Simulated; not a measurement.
# Be2Zn2C3 at 2 levels of theory: results, times and hardware

The system is a crystal of composition Be2Zn2C3. A run at the r²SCAN level (7 atoms, 8×8×8 k mesh) needed 19 s, on 1 thread of an Intel Xeon 6975P-C (Granite Rapids). Every run below took under a minute.

Starting cell: 7 atoms, space group Cmmm, edges of 7.674, 7.674 and 4.569 Å, angles of 90°, 90° and 161.5°, 12.21 Å³ per atom. Relaxation of cell and atoms, computed with an electronic-structure code. Settings: plane waves to 420 eV with PAW; an 8×8×4 k mesh; no spin polarisation. PBE took 35 s on 1 thread of an Intel Xeon 6975P-C (Granite Rapids). Result: relaxed volume 11.57 Å³/atom, no gap.

Another cell: 7 atoms, space group Cmmm, edges of 5.129, 5.129 and 4.052 Å, angles of 90°, 90° and 115.7°, 13.72 Å³ per atom. Single point with forces and stress, run with an electronic-structure code. Settings: plane waves to 500 eV with PAW; an 8×8×8 k mesh; no spin polarisation. r²SCAN took 19 s on 1 thread of an Intel Xeon 6975P-C (Granite Rapids). Result: no gap, pressure −2.0 GPa, largest force 0.633 eV/Å.

The forces show that the atoms are well away from equilibrium.

The r²SCAN run was launched with `dft run input.yaml --threads 1 --pin off --max-ram 2560MiB --backend cpu --events-out ev --progress --plain --runs-dir out`.

Times are wall-clock times, each measured once on a host shared with other jobs, which makes it rough. The program was a development build of December 2026, and later builds may differ in speed. Results belong to these settings; their convergence is not shown here.
